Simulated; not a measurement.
# What PBE and r²SCAN cost for Sr2CaMoO6

The system is a crystal of composition Sr2CaMoO6. A run at the r²SCAN level (20 atoms, 4×3×4 k mesh) finished in 84 s, on 1 thread of an Intel Xeon 6975P-C (Granite Rapids). Every run below took under five minutes.

Cell: 20 atoms, space group Pmm2, edges of 5.892, 8.353 and 5.953 Å, angles of 90°, 14.65 Å³ per atom. Single points with forces, stress, populations, fields on a grid and field gradients, computed with an electronic-structure code. Settings: a 4×3×4 k mesh; no spin polarisation. Each one ran with 1 thread of an Intel Xeon 6975P-C (Granite Rapids).
- PBE (plane waves to 420 eV with PAW): 46 s; gap 1.88 eV, pressure −2.6 GPa, largest force 0.574 eV/Å
- r²SCAN (plane waves to 500 eV with PAW): 84 s; gap 2.19 eV, pressure −6.0 GPa, largest force 0.844 eV/Å

No ratio is drawn from the two times, since the runs differ in settings. The forces show that the atoms are well away from equilibrium.

The r²SCAN run was launched with `dft run input.yaml --threads 1 --pin off --max-ram 2560MiB --backend cpu --events-out ev --progress --plain --runs-dir out`.

Times are wall-clock times, each measured once on a shared host, where other jobs can slow it. The program was a development build of December 2026, and later builds may differ in speed. Gaps are read on the k mesh, which can miss the band edges. The results hold for the settings shown, and need not be converged.
